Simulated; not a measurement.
# The cost of calculations on C2H8AlAs

C2H8AlAs has 12 atoms, and is taken here as neutral and with spin multiplicity 3, which need not be its ground state. A run at the PBE0-D4/def2-TZVP level (195 basis functions) took 6.5 s, on 4 threads of an Arm Neoverse V2.

Neighbour distances: Al–As 2.46 Å, Al–C 1.97 Å, As–H 1.54 Å, C–H 1.11 Å. Single points, computed with an electronic-structure code. Settings: def2-TZVP (195 functions); unrestricted; no search from other starts. Hardware for each run: 4 threads of an Arm Neoverse V2.
- PBE-D4 (started from an earlier run): 4.1 s; energy −2558.65857 hartree
- r²SCAN-D4 (started from an earlier run): 9.0 s; energy −2559.15737 hartree
- PBE0-D4: 6.5 s; energy −2558.75713 hartree

No ratio to PBE-D4 is drawn for r²SCAN-D4 or PBE0-D4, because of different settings or a start from an earlier run.

The PBE0-D4 run was launched with `dft run in.yaml --threads 4 --pin off --events-out ev --progress --plain --max-ram 3916MiB`.

Each time is the wall time of a single run on a host shared with other jobs, which makes it rough. The times of the program are those of a development build of December 2026. The results hold for the settings shown, and need not be converged.
